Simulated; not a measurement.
# C3H10BPS at 3 levels of theory: results, times and hardware

C3H10BPS (SMILES CSCB(C)P) has 16 atoms, and is taken here as neutral and with spin multiplicity 1. A run at the CCSD(T)/def2-SVP level (142 basis functions) finished in 6.9 s, on 4 threads of an Intel Xeon 6975P-C (Granite Rapids).

Neighbour distances include: C–S 1.82 to 1.86 Å, B–P 1.94 Å, B–C 1.57 to 1.58 Å, P–H 1.42 to 1.43 Å. Single points, computed with an electronic-structure code. Hardware for each run: 4 threads of an Intel Xeon 6975P-C (Granite Rapids).
- MP2 (def2-TZVPP, 348 functions; 14 frozen orbitals): 5.7 s; energy −883.42358 hartree, correlation energy −0.96804 hartree
- CCSD(T) (def2-SVP, 142 functions; 14 frozen orbitals): 6.9 s; energy −882.93061 hartree, correlation energy −0.88722 hartree

No ratio is drawn from the two times, since the runs differ in settings.

Another geometry was used too. Neighbour distances include: C–S 1.82 to 1.85 Å, B–P 1.90 Å, B–C 1.57 to 1.58 Å, P–H 1.38 Å. Single point, computed with an electronic-structure code. Settings: def2-SVP (142 functions); no search from other starts. r²SCAN-D4 took 0.99 s on 4 threads of an Intel Xeon 6975P-C (Granite Rapids). Result: energy −884.24992 hartree.

The CCSD(T)/def2-SVP run was launched with `dft run input.yaml --threads 4 --pin off --max-ram 7830MiB --events-out events.jsonl --progress --plain --runs-dir runs`.

Times are wall-clock times, each measured once on a host shared with other jobs, which makes it rough. The times of the program are those of a development build of December 2026. Unless noted, its times include a search for a lower state from other starts. Results belong to these settings; their convergence is not shown here.
